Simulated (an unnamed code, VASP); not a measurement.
# Sr3Pt: PBE and r²SCAN

The system is a crystal of composition Sr3Pt. A relaxation of cell and atoms at the r²SCAN level (8 atoms, 6×6×6 k mesh) needed 2.4 min in the unnamed code, on 2 threads of an Arm Neoverse V1, building on an earlier run.

Starting cell: 8 atoms, space group Pm-3n, edges of 6.243 Å, angles of 90°, 30.42 Å³ per atom. Relaxation of cell and atoms, run with the unnamed code. Further output: DOS, Bader charges, populations and fields on a grid. Settings: plane waves to 500 eV with PAW; a 6×6×6 k mesh; no spin polarisation; started from an earlier run. r²SCAN took 2.4 min on 2 threads of an Arm Neoverse V1. Result: relaxed volume 33.86 Å³/atom, no gap.

Starting cell: 8 atoms, space group Pm-3n, edges of 6.492 Å, angles of 90°, 34.21 Å³ per atom. Relaxation of cell and atoms, computed with VASP 6.6.1. Settings: plane waves to 500 eV with PAW (Pt, Sr_sv); a 6×6×6 k mesh; no spin polarisation; PBE. Result: relaxed volume 34.66 Å³/atom, no gap.

The r²SCAN run was launched with `dft run input.yaml --threads 2 --pin off --max-ram 3584MiB --backend cpu --events-out ev --progress --plain --runs-dir out`.

Times are wall-clock times, each measured once on a host shared with other jobs, which makes it rough. The times of the unnamed code are those of a development build of December 2026. Results belong to these settings; their convergence is not shown here.
